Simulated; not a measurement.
# K4Cl3 at 8 levels of theory: results, times and hardware

K4Cl3 has 7 atoms, and is taken here as neutral and with spin multiplicity 2. A run at the RPA@PBE/def2-TZVP level (243 basis functions) finished in 8.0 s, on 4 threads of an Intel Xeon 6975P-C (Granite Rapids), building on an earlier run.

Neighbour distances: K–K 4.16 to 4.30 Å, K–Cl 2.98 to 3.00 Å. Single points, run with an electronic-structure code. Settings: def2-TZVP (243 functions); unrestricted; no search from other starts; started from an earlier run. Hardware for each run: 4 threads of an Intel Xeon 6975P-C (Granite Rapids).

| Method | Energy (hartree) | Correlation energy (hartree) | Dipole (D) | Wall time | Notes |
| --- | --- | --- | --- | --- | --- |
| PBE-D4 | −3779.27045 | – | 0.08 | 4.5 s | also forces |
| r²SCAN-D4 | −3780.47954 | – | – | 10 s |  |
| B3LYP-D4 | −3780.82294 | – | – | 7.5 s |  |
| BHLYP-D4 | −3780.76781 | – | – | 11 s |  |
| PBE0-D4 | −3779.57783 | – | – | 9.0 s |  |
| PBE-QIDH | −3778.93064 | – | – | 12 s | 35 frozen orbitals |
| MP2 | −3776.77641 | −1.23718 | – | 7.5 s | 35 frozen orbitals |
| RPA@PBE | −3777.44316 | −1.95946 | – | 8.0 s | 35 frozen orbitals |

No ratio to PBE-D4 is drawn for the higher levels, since the runs differ in settings.

The RPA@PBE run was launched with `dft run in.yaml --threads 4 --pin off --events-out ev --progress --plain --max-ram 4787MiB`.

Times are wall-clock times, each measured once on a host shared with other jobs, which makes it rough. The program was a development build of December 2026, and later builds may differ in speed. Results belong to these settings; their convergence is not shown here.
